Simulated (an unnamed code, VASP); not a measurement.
# Li2SiS3 at 2 levels of theory: results, times and hardware

The system is a crystal of composition Li2SiS3. A relaxation of cell and atoms at the r²SCAN+rVV10 level (6 atoms, 8×8×8 k mesh) took 71 s in the unnamed code, on 2 threads of an Intel Xeon 6975P-C (Granite Rapids).

Starting cell: 6 atoms, space group Imm2, edges of 6.564 Å, angles of 148.4°, 61.1° and 129.2°, 18.96 Å³ per atom. Relaxation of cell and atoms, run with the unnamed code. Settings: plane waves to 500 eV with PAW; an 8×8×8 k mesh; no spin polarisation. r²SCAN+rVV10 took 71 s on 2 threads of an Intel Xeon 6975P-C (Granite Rapids). Result: relaxed volume 18.98 Å³/atom, gap 1.96 eV.

The cell is the same as at the start above. Single point with forces and stress, run with VASP 6.6.1. Settings: plane waves to 750 eV with PAW (Li_sv, S, Si); a 6×6×6 k mesh; no spin polarisation. PBEsol with 1 MPI rank on an AMD EPYC (Zen 5). Result: gap 1.53 eV, pressure 0.0 GPa, largest force 0.013 eV/Å.

The r²SCAN+rVV10 run was launched with `dft run input.yaml --threads 2 --pin off --max-ram 2211MiB --backend cpu --events-out ev --progress --plain --runs-dir out`.

Each time is the wall time of a single run on a shared host, where other jobs can slow it. The unnamed code was a development build of December 2026, and later builds may differ in speed. Gaps are read on the k mesh, which can miss the band edges. Results belong to these settings; their convergence is not shown here.
